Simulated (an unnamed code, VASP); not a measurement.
Mg2NCl: results and run times by method

The system is a crystal of composition Mg2NCl. A run at the G₀W₀@PBE level (4 atoms, 4×4×4 k mesh) needed 5.0 min in the unnamed code, on 2 threads of an Arm Neoverse V1.

Cell: 4 atoms, space group R-3m, edges of 6.235 Å, angles of 30.6°, 13.94 Å³ per atom. Single points, computed with the unnamed code. Settings: no spin polarisation.

Method      Basis                                k mesh    Gap (eV)  Pressure (GPa)  Largest force (eV/Å)  Correlation energy (eV/atom)  Wall time  Hardware                                            Notes
PBE         PAW, 420 eV                          10×10×10  2.44      2.4             0.089                 –                             4.3 s      2 threads, Arm Neoverse V1                          also forces, stress and bands on a path
r²SCAN      PAW, 500 eV                          10×10×10  3.12      0.0             0.001                 –                             12 s       2 threads, Arm Neoverse V1                          also forces, stress, bands on a path and fields on a grid
HSE06       PAW, 420 eV                          4×4×4     3.66      −0.2            0.070                 –                             9.5 s      4 threads, Arm Neoverse V1                          also forces and stress
HSE06       PAW, 420 eV                          6×6×6     3.65      −0.3            0.059                 –                             1.9 min    2 threads, Arm Neoverse V1                          also forces, stress, bands on a path and fields on a grid
PBE0        PAW, 420 eV                          6×6×6     4.35      −0.3            0.059                 –                             2.0 min    2 threads, Arm Neoverse V1                          also forces, stress and bands on a path
RPA@PBE     norm-conserving potentials, 1240 eV  4×4×4     –         –               –                     −10.674                       14 min     1 × NVIDIA H100 + 2 threads, AMD EPYC 7R13 (Zen 3)  response to 288 eV, extrapolated
G₀W₀@HSE06  PAW, 420 eV                          4×4×4     4.43      –               –                     –                             3.1 min    2 threads, Arm Neoverse V1                          209 empty bands; screening to 140 eV; contour deformation
G₀W₀@LDA    PAW, 420 eV                          4×4×4     3.78      –               –                     –                             94 s       2 threads, Arm Neoverse V1                          209 empty bands; screening to 140 eV; contour deformation
G₀W₀@PBE    PAW, 420 eV                          4×4×4     3.86      –               –                     –                             5.0 min    2 threads, Arm Neoverse V1                          385 empty bands; screening to 210 eV; contour deformation

No ratio to PBE is drawn for the higher levels, since the runs differ in hardware or settings. The 4.43 eV of G₀W₀@HSE06 is a quasiparticle gap; its starting point has 3.66 eV.

Starting cell: 4 atoms, space group R-3m, edges of 6.306 Å, angles of 30.5°, 14.33 Å³ per atom. Relaxations of cell and atoms, computed with VASP 6.6.1. Settings: plane waves to 600 eV with PAW (Cl, Mg, N); an 8×8×8 k mesh; no spin polarisation.

Method  Relaxed volume (Å³/atom)  Gap (eV)
LDA     13.26                     2.66
r²SCAN  13.88                     3.13

The cell relaxes to 13.88 Å³ per atom with r²SCAN, against 13.26 with LDA.

Starting cell: 4 atoms, space group R-3m, edges of 6.235 Å, angles of 30.6°, 13.94 Å³ per atom. Relaxation of cell and atoms, computed with the unnamed code. Further output: fields on a grid. Settings: plane waves to 420 eV with PAW; a 6×6×6 k mesh; no spin polarisation. HSE06 took 3.5 min on 2 threads of an Arm Neoverse V1. Result: relaxed volume 13.92 Å³/atom, gap 3.67 eV.

The G₀W₀@PBE run was launched with:
    dft run input.yaml --threads 2 --pin off --max-ram 3686MiB --backend cpu --events-out ev --progress --plain --runs-dir out

Times are wall-clock times, each measured once on a host shared with other jobs, which makes it rough. Other jobs may have used the GPU too. The times of the unnamed code are those of a development build of December 2026. Gaps are read on the k mesh, which can miss the band edges. The results hold for the settings shown, and need not be converged.
